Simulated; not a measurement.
# How long does r²SCAN take for C2FLiMg?

C2FLiMg has 5 atoms, and is taken here as neutral and with spin multiplicity 3, which need not be its ground state. A run at the r²SCAN-D4/def2-SVP level (69 basis functions) finished in 11 s, on 1 thread of an AMD EPYC (Zen 3). Every run below took under a minute.

Neighbour distances include: Mg–F 1.90 Å, Mg–C 2.41 Å, Li–Mg 2.89 Å, C–C 1.21 Å. Single points, computed with an electronic-structure code. Settings: unrestricted. Each one ran with 1 thread of an AMD EPYC (Zen 3).
- r²SCAN-D4 (def2-SVP, 69 functions; no search from other starts): 11 s; energy −383.26086 hartree
- HF (STO-3G, 29 functions): 5.1 s; energy −377.19736 hartree

No ratio is drawn from the two times, since the runs differ in settings. A busy host probably lengthened the run of HF/STO-3G.

The r²SCAN-D4/def2-SVP run was launched with `dft run input.yaml --threads 1 --pin off --max-ram 2610MiB --events-out events.jsonl --progress --plain --runs-dir runs`.

Each time is the wall time of a single run on a host shared with other jobs, which makes it rough. The program was a development build of December 2026, and later builds may differ in speed. Unless noted, its times include a search for a lower state from other starts. The results hold for the settings shown, and need not be converged.
